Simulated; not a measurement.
How long does PBE0 take for Hf3O4?

Hf3O4 has 7 atoms, and is taken here as neutral and with spin multiplicity 1. A run at the PBE0-D4/def2-TZVP level (244 basis functions) took 7.5 s, on 4 threads of an Arm Neoverse V1.

Neighbour distances: Hf–Hf 2.70 to 3.02 Å, Hf–O 1.97 to 1.98 Å. Single points, run with an electronic-structure code. Settings: def2-TZVP (244 functions); no search from other starts; core potential. Each run used 4 threads of an Arm Neoverse V1.

Method     Energy (hartree)  HOMO–LUMO gap (eV)  Wall time  Notes
PBE-D4     −445.20325        0.43                4.7 s      started from an earlier run
r²SCAN-D4  −445.34966        0.52                12 s       started from an earlier run
PBE0-D4    −445.05725        1.53                7.5 s

No ratio to PBE-D4 is drawn for r²SCAN-D4 or PBE0-D4, because of different settings or a start from an earlier run.

The PBE0-D4 run was launched with:
    dft run in.yaml --threads 4 --pin off --events-out ev --progress --plain --max-ram 8704MiB

Times are wall-clock times, each measured once on a shared host, where other jobs can slow it. The program was a development build of December 2026, and later builds may differ in speed. Results belong to these settings; their convergence is not shown here.
